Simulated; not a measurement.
# What r²SCAN and CCSD(T) cost for ZrN2H4I2

ZrN2H4I2 (SMILES [NH2][Zr]([NH2])([I])[I]) has 9 atoms, and is taken here as neutral and with spin multiplicity 3, which need not be its ground state. A run at the CCSD(T)/def2-SVP level (131 basis functions) took 6.5 min, on 2 threads of an Arm Neoverse V2.

Neighbour distances: Zr–I 2.76 Å, Zr–N 2.13 Å, N–H 1.02 Å. Single points, run with an electronic-structure code. Settings: unrestricted; core potential. Hardware for each run: 2 threads of an Arm Neoverse V2.

| Method | Basis | Energy (hartree) | Correlation energy (hartree) | Wall time | Notes |
| --- | --- | --- | --- | --- | --- |
| MP2 | def2-TZVPP (274 functions) | −753.01106 | −1.73203 | 2.1 min | 10 frozen orbitals |
| CCSD(T) | def2-SVP (131 functions) | −751.97141 | −0.85949 | 6.5 min | 10 frozen orbitals |

No ratio is drawn from the two times, since the runs differ in settings.

Another geometry was used too. Neighbour distances: Zr–I 2.74 Å, Zr–N 1.99 to 2.00 Å, N–H 1.02 Å. Single point, run with an electronic-structure code. Settings: def2-SVPD (176 functions); unrestricted; core potential. PBE0 took 2.3 min on 2 threads of an Arm Neoverse V2. Result: energy −754.25403 hartree.

Another geometry was used too. Neighbour distances: Zr–I 2.83 Å, Zr–N 2.12 Å, N–H 1.02 Å. Single point, computed with an electronic-structure code. Settings: def2-SVP (131 functions); unrestricted; no search from other starts; core potential. r²SCAN-D4 took 9.0 s on 2 threads of an Arm Neoverse V2. Result: energy −754.57259 hartree.

The CCSD(T)/def2-SVP run was launched with `dft run input.yaml --threads 2 --pin off --max-ram 6090MiB --events-out events.jsonl --progress --plain --runs-dir runs`.

Each time is the wall time of a single run on a host shared with other jobs, which makes it rough. The program was a development build of December 2026, and later builds may differ in speed. Unless noted, its times include a search for a lower state from other starts. Results belong to these settings; their convergence is not shown here.
